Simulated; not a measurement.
# Timings for AlGeSiHF2: HF and r²SCAN

AlGeSiHF2 (SMILES [F][Al-]1([F])[Si+]=[GeH]1) has 6 atoms, and is taken here as neutral and with spin multiplicity 3, which need not be its ground state. A run at the r²SCAN-D4/def2-SVP level (101 basis functions) needed 4.5 s, on 1 thread of an Intel Xeon 6975P-C (Granite Rapids).

Neighbour distances include: Ge–Si 2.44 Å, Al–Ge 2.51 Å, Al–Si 2.52 Å, Al–F 1.67 to 1.68 Å. Single points, computed with an electronic-structure code. Settings: unrestricted. Each one ran with 1 thread of an Intel Xeon 6975P-C (Granite Rapids).
- r²SCAN-D4 (def2-SVP, 101 functions; no search from other starts): 4.5 s; energy −2808.54647 hartree
- HF (STO-3G, 47 functions): 1.8 s; energy −2772.96711 hartree

No ratio is drawn from the two times, since the runs differ in settings. ⟨S²⟩ of the unrestricted determinant reaches 2.20, against 2.00 for a pure spin state.

The r²SCAN-D4/def2-SVP run was launched with `dft run input.yaml --threads 1 --pin off --max-ram 2610MiB --events-out events.jsonl --progress --plain --runs-dir runs`.

Times are wall-clock times, each measured once on a host shared with other jobs, which makes it rough. The times of the program are those of a development build of December 2026. Unless noted, its times include a search for a lower state from other starts. The results hold for the settings shown, and need not be converged.
